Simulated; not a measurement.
# How long does B97M-V take for BSiNH6SO?

BSiNH6SO has 11 atoms, and is taken here with a charge of −1 and with spin multiplicity 2. A run at the B97M-V/def2-TZVPP level (261 basis functions) took 76 s, on 2 threads of an AMD EPYC 7R13 (Zen 3).

Neighbour distances include: Si–O 1.64 Å, B–S 1.84 Å, B–O 1.37 Å, B–N 1.40 Å. Single point with forces, computed with an electronic-structure code. Settings: ANO-RCC-VTZP (242 functions); unrestricted. revPBE-D3(BJ) took 29 s on 2 threads of an AMD EPYC 7R13 (Zen 3). Result: energy −847.99051 hartree.

Another geometry was used too. Neighbour distances include: Si–O 1.72 Å, B–S 1.93 Å, B–O 1.43 Å, B–N 1.47 Å. The geometry need not be a minimum. Single point with forces, run with an electronic-structure code. Settings: def2-TZVPP (261 functions); unrestricted; density fitting. B97M-V took 76 s on 2 threads of an AMD EPYC 7R13 (Zen 3). Result: energy −846.11422 hartree.

The B97M-V/def2-TZVPP run was launched with `dft run in.yaml --threads 2 --pin off --events-out ev --progress --plain --max-ram 31744MiB --backend cpu`.

Each time is the wall time of a single run on a shared host, where other jobs can slow it. The program was a development build of December 2026, and later builds may differ in speed. Unless noted, its times include a search for a lower state from other starts. Results belong to these settings; their convergence is not shown here.
